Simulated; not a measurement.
# What r²SCAN and CCSD(T) cost for CBeO2Te

CBeO2Te has 5 atoms, and is taken here as neutral and with spin multiplicity 1. A run at the CCSD(T)/def2-TZVPP level (162 basis functions) needed 88 s, on 2 threads of an Arm Neoverse V1. Every run below took under five minutes.

Neighbour distances include: C–Te 2.63 Å, Be–Te 2.18 Å, C–O 1.19 to 1.32 Å, Be–O 1.55 Å. Single points, run with an electronic-structure code. Settings: core potential. Each run used 2 threads of an Arm Neoverse V1.
- PBE0 (def2-TZVPD, 198 functions; also forces): 6.3 s; energy −471.23368 hartree, HOMO–LUMO gap 4.06 eV, dipole 3.47 D
- CCSD(T) (def2-TZVPP, 162 functions; 7 frozen orbitals): 88 s; energy −470.49943 hartree, correlation energy −1.16083 hartree

No ratio is drawn from the two times, since the runs differ in settings.

Another geometry was used too. Neighbour distances include: C–Te 2.25 Å, Be–Te 2.20 Å, C–O 1.19 to 1.29 Å, Be–O 1.51 Å. Single point, run with an electronic-structure code. Settings: def2-SVP (77 functions); no search from other starts; core potential. r²SCAN-D4 took 1.3 s on 2 threads of an Arm Neoverse V1. Result: energy −471.19875 hartree.

The CCSD(T)/def2-TZVPP run was launched with `dft run input.yaml --threads 2 --pin off --max-ram 4350MiB --events-out events.jsonl --progress --plain --runs-dir runs`.

Times are wall-clock times, each measured once on a shared host, where other jobs can slow it. The times of the program are those of a development build of December 2026. Unless noted, its times include a search for a lower state from other starts. The results hold for the settings shown, and need not be converged.
